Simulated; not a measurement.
# How long does r²SCAN take for C4H4BrF?

C4H4BrF (SMILES FCC#CCBr) has 10 atoms, and is taken here as neutral and with spin multiplicity 1. A run at the r²SCAN-D4/def2-SVP level (122 basis functions) took 2.0 s, on 2 threads of an Intel Xeon at 2.7 GHz.

Neighbour distances: C–Br 1.98 Å, C–F 1.38 Å, C–C 1.20 to 1.45 Å, C–H 1.09 to 1.10 Å. Single points, computed with an electronic-structure code. Each run used 2 threads of an Intel Xeon at 2.7 GHz.

| Method | Basis | Energy (hartree) | Wall time | Notes |
| --- | --- | --- | --- | --- |
| r²SCAN-D4 | def2-SVP (122 functions) | −2828.09774 | 2.0 s | no search from other starts |
| HF | STO-3G (47 functions) | −2794.56095 | 0.47 s |  |

No ratio is drawn from the two times, since the runs differ in settings.

The r²SCAN-D4/def2-SVP run was launched with `dft run input.yaml --threads 2 --pin off --max-ram 4350MiB --events-out events.jsonl --progress --plain --runs-dir runs`.

Each time is the wall time of a single run on a shared host, where other jobs can slow it. The program was a development build of December 2026, and later builds may differ in speed. Unless noted, its times include a search for a lower state from other starts. Results belong to these settings; their convergence is not shown here.
